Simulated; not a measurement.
# Timings for C2H5AlLi: HF and r²SCAN

C2H5AlLi has 9 atoms, and is taken here as neutral and with spin multiplicity 2. A run at the r²SCAN-D4/def2-SVP level (80 basis functions) finished in 2.4 s, on 2 threads of an Intel Xeon at 2.7 GHz. Every run below took under ten seconds.

Neighbour distances include: Al–C 2.00 Å, Li–Al 2.79 Å, C–C 1.30 Å, Li–C 2.19 to 2.23 Å. Single points, computed with an electronic-structure code. Settings: unrestricted. Each one ran with 2 threads of an Intel Xeon at 2.7 GHz.

| Method | Basis | Energy (hartree) | Wall time | Notes |
| --- | --- | --- | --- | --- |
| r²SCAN-D4 | def2-SVP (80 functions) | −328.76295 | 2.4 s | no search from other starts |
| HF | STO-3G (29 functions) | −323.93222 | 0.18 s |  |

No ratio is drawn from the two times, since the runs differ in settings. ⟨S²⟩ of the unrestricted determinant reaches 0.93, against 0.75 for a pure spin state.

The r²SCAN-D4/def2-SVP run was launched with `dft run input.yaml --threads 2 --pin off --max-ram 4350MiB --events-out events.jsonl --progress --plain --runs-dir runs`.

Times are wall-clock times, each measured once on a shared host, where other jobs can slow it. The times of the program are those of a development build of December 2026. Unless noted, its times include a search for a lower state from other starts. The results hold for the settings shown, and need not be converged.
